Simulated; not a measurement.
Timings for Li3O: PBE, CCSD(T) and more

Li3O has 4 atoms, and is taken here with a charge of +1 and with spin multiplicity 3, which need not be its ground state. A run at the CCSD(T)/def2-TZVPP level (88 basis functions) needed 3.3 s, on 4 threads of an Arm Neoverse V1, building on an earlier run. Every run below took under ten seconds.

Neighbour distances: Li–O 1.85 to 1.94 Å, Li–Li 2.84 Å. Single points, run with an electronic-structure code. Settings: unrestricted; no search from other starts. Each run used 4 threads of an Arm Neoverse V1.

Method      Basis                      Energy (hartree)  Correlation energy (hartree)  Wall time  Notes
PBE-D4      def2-TZVP (73 functions)   −97.45853         –                             0.55 s     started from an earlier run
r²SCAN-D4   def2-TZVP (73 functions)   −97.55880         –                             1.9 s      started from an earlier run
HF          STO-3G (20 functions)      −95.80135         –                             0.05 s
BHLYP-D4    def2-TZVP (73 functions)   −97.58158         –                             1.0 s      started from an earlier run
r²SCANh-D4  def2-TZVP (73 functions)   −97.55447         –                             2.0 s      started from an earlier run
ωB97M-V     def2-TZVP (73 functions)   −97.56236         –                             4.3 s      started from an earlier run
PBE-QIDH    def2-TZVP (73 functions)   −97.46937         –                             0.70 s     1 frozen orbital; started from an earlier run
MP2         def2-TZVP (73 functions)   −97.39935         −0.29548                      0.20 s     1 frozen orbital; started from an earlier run
RPA@PBE     def2-TZVP (73 functions)   −97.63611         −0.55236                      0.80 s     1 frozen orbital; started from an earlier run
CCSD(T)     def2-TZVPP (88 functions)  −97.43326         −0.32890                      3.3 s      1 frozen orbital; started from an earlier run

No ratio to PBE-D4/def2-TZVP is drawn for the higher levels, because of different settings or a start from an earlier run.

The CCSD(T)/def2-TZVPP run was launched with:
    dft run in.yaml --threads 4 --pin off --events-out ev --progress --plain --max-ram 3916MiB

Times are wall-clock times, each measured once on a shared host, where other jobs can slow it. The program was a development build of December 2026, and later builds may differ in speed. Results belong to these settings; their convergence is not shown here.
